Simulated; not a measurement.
# NH2Br: results and run times by method

NH2Br has 4 atoms, and is taken here as neutral and with spin multiplicity 3, which need not be its ground state. A run at the CCSDT(Q)/cc-pVDZ level (51 basis functions) finished in 33 s, on 1 thread of an Arm Neoverse V1.

Neighbour distances: Br–H 1.42 Å, N–H 1.04 Å. No bond of normal length joins HBr and NH, which come within 1.76 Å. The geometry need not be a minimum. Single points, computed with an electronic-structure code.

| Method | Basis | Energy (hartree) | Correlation energy (hartree) | Dipole (D) | Wall time | Hardware | Notes |
| --- | --- | --- | --- | --- | --- | --- | --- |
| BLYP | cc-pVDZ (51 functions) | −2629.95824 | – | – | 3.8 s | 1 thread, Arm Neoverse V1 | unrestricted |
| PBE | cc-pVDZ (51 functions) | −2629.49439 | – | – | 3.7 s | 1 thread, Arm Neoverse V1 | unrestricted |
| r²SCAN | cc-pVDZ (51 functions) | −2629.91114 | – | 2.66 | 4.4 s | 1 thread, Arm Neoverse V1 | unrestricted; also forces |
| HF | cc-pVDZ (51 functions) | −2627.93045 | – | – | 0.82 s | 1 thread, Arm Neoverse V1 | unrestricted |
| B3LYP | cc-pVDZ (51 functions) | −2629.98496 | – | – | 2.0 s | 1 thread, Arm Neoverse V1 | unrestricted |
| r²SCANh | cc-pVDZ (51 functions) | −2629.90940 | – | – | 4.0 s | 1 thread, Arm Neoverse V1 | unrestricted |
| ωB97M-V | cc-pVDZ (51 functions) | −2629.78111 | – | 2.67 | 9.5 s | 1 thread, Arm Neoverse V1 | unrestricted; also forces |
| B2PLYP | cc-pVDZ (51 functions) | −2629.46634 | – | – | 2.2 s | 1 thread, Arm Neoverse V1 | 15 frozen orbitals; unrestricted |
| MP2 | cc-pVDZ (51 functions) | −2628.16521 | −0.23476 | – | 0.78 s | 1 thread, Arm Neoverse V1 | 15 frozen orbitals; unrestricted |
| RPA@PBE | cc-pVDZ (51 functions) | −2628.32837 | −0.41985 | – | 5.5 s | 1 thread, Arm Neoverse V1 | 15 frozen orbitals; unrestricted |
| MRCISD+Q(4,4) | cc-pVDZ (51 functions) | −2628.20324 | – | – | 2.2 s | 1 thread, Arm Neoverse V1 | frozen core; restricted open-shell |
| CCSD(T) | cc-pVDZ (51 functions) | −2628.20334 | −0.27289 | – | 1.5 s | 1 thread, Arm Neoverse V1 | 15 frozen orbitals; unrestricted; no search from other starts |
| CCSD(T) | cc-pVTZ (101 functions) | −2628.38709 | −0.36483 | – | 3.1 s | 1 × NVIDIA H100 + 2 threads, AMD EPYC 7R13 (Zen 3) | 15 frozen orbitals; unrestricted; also forces |
| CCSDT(Q) | cc-pVDZ (51 functions) | −2628.20429 | −0.27383 | – | 33 s | 1 thread, Arm Neoverse V1 | 15 frozen orbitals; unrestricted |

No ratio to PBE/cc-pVDZ is drawn for the higher levels, because of different hardware or settings or searches for a lower state.

The CCSDT(Q)/cc-pVDZ run was launched with `dft run in.yaml --threads 1 --pin off --events-out ev --progress --plain --max-ram 2393MiB`.

Times are wall-clock times, each measured once on a host shared with other jobs, which makes it rough. Other jobs may have used the GPU too. The program was a development build of December 2026, and later builds may differ in speed. Unless noted, its times include a search for a lower state from other starts. The results hold for the settings shown, and need not be converged.
